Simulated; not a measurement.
# Timings for Ga47O73: PBEsol and HSE06

The system is a supercell of composition Ga47O73 with a charge of −2 per cell. A run at the HSE06 level (120 atoms, 1×1×1 shifted k mesh) needed 1.8 min, on one NVIDIA GB200 GPU and 8 threads of an Arm Neoverse V2.

Cell: 120 atoms, edges of 12.277, 9.142 and 11.621 Å, angles of 90°, 103.7° and 90°, 10.56 Å³ per atom. Single point with forces, populations and analysis of states, run with an electronic-structure code. Settings: plane waves to 420 eV with PAW; a 1×1×1 shifted k mesh; spin-polarised; symmetry off. HSE06 took 1.8 min on one NVIDIA GB200 GPU and 8 threads of an Arm Neoverse V2. Result: gap 3.66 eV, largest force 0.244 eV/Å, net moment 3.00 μB.

Starting cell: 120 atoms, edges of 12.277, 9.142 and 11.621 Å, angles of 90°, 103.7° and 90°, 10.56 Å³ per atom. Its atoms' positions may differ from those above. Relaxation of the atoms, computed with an electronic-structure code. Further output: populations. Settings: plane waves to 420 eV with PAW; a 1×1×1 shifted k mesh; spin-polarised; symmetry off. PBEsol took 9.8 s on one NVIDIA GB200 GPU and 8 threads of an Arm Neoverse V2. Result: gap 1.56 eV, net moment 3.00 μB.

The HSE06 run was launched with `dft run in.yaml --threads 8 --pin off --max-ram 118750MiB --runs-dir r --events-out ev --progress --plain --backend cuda --devices 0, --max-vram 170GiB`.

Each time is the wall time of a single run on a host shared with other jobs, which makes it rough. Other jobs may have used the GPU too. The program was a development build of December 2026, and later builds may differ in speed. With spin, its times can include a search for a lower state. Gaps lie between the cell's highest filled and lowest empty level on the k mesh. The results hold for the settings shown, and need not be converged.
